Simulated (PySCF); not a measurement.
# How long does PBE0 take for C6H9NSSi?

C6H9NSSi (SMILES CC(=S)[SiH2]n1cccc1) has 18 atoms, and is taken here as neutral and with spin multiplicity 1. An NMR calculation at the PBE0/pcSseg-1 level (212 basis functions) took 74 s in PySCF, on 1 thread of an Arm Neoverse N1. Every run below took under five minutes.

Neighbour distances include: C–S 1.63 Å, Si–N 1.78 Å, Si–C 1.89 Å, C–N 1.38 Å. NMR calculations, run with PySCF 2.14.0 (with in-house routines). Settings: pcSseg-1 (212 functions); density fitting. Hardware for each run: 1 thread of an Arm Neoverse N1.

| Method | Mean C shielding (ppm) | Mean H shielding (ppm) | HOMO–LUMO gap (eV) | Wall time | Notes |
| --- | --- | --- | --- | --- | --- |
| KT2 | 49.1 | 26.05 | 1.84 | 96 s |  |
| PBE0 | 37.8 | 25.96 | 3.78 | 74 s | continuum solvent, chloroform |

No cost ratio is given, since the runs differ in settings.

Times are wall-clock times, each measured once on a host shared with other jobs, which makes it rough. The results hold for the settings shown, and need not be converged.
